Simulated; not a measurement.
# CFOS: results and run times by method

CFOS (SMILES O=C=S.[F-]) has 4 atoms, and is taken here with a charge of −1 and with spin multiplicity 1. A run at the CCSD(T)/def2-TZVPPD level (168 basis functions) needed 36 s, on 2 threads of an Arm Neoverse V1. Every run below took under a minute.

Neighbour distances: C–S 1.58 Å, C–O 1.17 Å. No bond of normal length joins F and COS, which come within 2.20 Å. Single points, computed with an electronic-structure code. Each run used 2 threads of an Arm Neoverse V1.

| Method | Basis | Energy (hartree) | Correlation energy (hartree) | HOMO–LUMO gap (eV) | Wall time | Notes |
| --- | --- | --- | --- | --- | --- | --- |
| BLYP-D4 | def2-TZVPPD (168 functions) | −611.53142 | – | – | 1.7 s |  |
| PBE-D4 | def2-TZVPPD (168 functions) | −611.16227 | – | – | 1.4 s |  |
| B97M-V | def2-TZVPPD (168 functions) | −611.36784 | – | – | 5.5 s |  |
| r²SCAN-D4 | def2-TZVPPD (168 functions) | −611.40843 | – | – | 2.9 s |  |
| HF | STO-3G (24 functions) | −602.05896 | – | – | 0.10 s |  |
| HSE06-D4 | def2-TZVPPD (168 functions) | −611.15296 | – | – | 2.3 s |  |
| PBE0-D4 | def2-TZVPPD (168 functions) | −611.16933 | – | 5.50 | 2.0 s |  |
| ωB97M-V | def2-TZVPPD (168 functions) | −611.45348 | – | – | 6.5 s |  |
| B2PLYP | def2-TZVPPD (168 functions) | −611.28010 | – | – | 3.6 s | 8 frozen orbitals |
| MP2 | def2-QZVPPD (274 functions) | −610.74244 | −0.90891 | – | 7.5 s | 8 frozen orbitals |
| CCSD(T) | def2-TZVPPD (168 functions) | −610.69659 | −0.88182 | – | 36 s | 8 frozen orbitals |

At the same numerical settings on the same kind of machine, ωB97M-V/def2-TZVPPD took about 4.8 times as long as PBE-D4/def2-TZVPPD, B2PLYP/def2-TZVPPD about 2.7 times and CCSD(T)/def2-TZVPPD about 27 times. No ratio to PBE-D4/def2-TZVPPD is drawn for MP2/def2-QZVPPD, since the runs differ in settings.

The CCSD(T)/def2-TZVPPD run was launched with `dft run in.yaml --threads 2 --pin off --events-out ev --progress --plain --max-ram 5222MiB`.

Each time is the wall time of a single run on a shared host, where other jobs can slow it. The program was a development build of December 2026, and later builds may differ in speed. Unless noted, its times include a search for a lower state from other starts. The results hold for the settings shown, and need not be converged.
